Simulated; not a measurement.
# Timings for B4As3P: PBE, HSE06 and more

The system is a crystal of composition B4As3P. A run at the HSE06 level (8 atoms, 4×4×2 k mesh) needed 2.1 min, on 4 threads of an Intel Xeon at 2.5 GHz (Skylake/Cascade Lake).

Cell: 8 atoms, space group P-4m2, edges of 3.338, 3.338 and 9.447 Å, angles of 90°, 13.16 Å³ per atom. Single points with forces, stress and bands on a path, computed with an electronic-structure code. Settings: no spin polarisation. Each run used 4 threads of an Intel Xeon at 2.5 GHz (Skylake/Cascade Lake).

| Method | Basis | k mesh | Gap (eV) | Pressure (GPa) | Largest force (eV/Å) | Wall time | Notes |
| --- | --- | --- | --- | --- | --- | --- | --- |
| PBE | PAW, 420 eV | 8×8×4 | 0.96 | 2.0 | 0.081 | 18 s |  |
| r²SCAN | PAW, 500 eV | 8×8×4 | 1.12 | 0.0 | 0.003 | 23 s | also fields on a grid |
| HSE06 | PAW, 420 eV | 4×4×2 | 1.67 | −0.9 | 0.019 | 2.1 min | also fields on a grid |
| PBE0 | PAW, 420 eV | 4×4×2 | 2.37 | −1.0 | 0.021 | 2.5 min |  |

No ratio to PBE is drawn for r²SCAN, HSE06 or PBE0, since the runs differ in settings.

Starting cell: 8 atoms, space group P-4m2, edges of 3.339, 3.339 and 9.444 Å, angles of 90°, 13.16 Å³ per atom. Relaxation of cell and atoms, computed with an electronic-structure code. Further output: populations and fields on a grid. Settings: plane waves to 500 eV with PAW; an 8×8×4 k mesh; no spin polarisation. r²SCAN took 60 s on 2 threads of an Intel Xeon 6975P-C (Granite Rapids). Result: relaxed volume 13.16 Å³/atom, gap 1.12 eV.

The HSE06 run was launched with `dft run input.yaml --threads 4 --pin off --max-ram 6451MiB --backend cpu --events-out ev --progress --plain --runs-dir out`.

Each time is the wall time of a single run on a shared host, where other jobs can slow it. The times of the program are those of a development build of December 2026. Gaps are read on the k mesh, which can miss the band edges. Results belong to these settings; their convergence is not shown here.
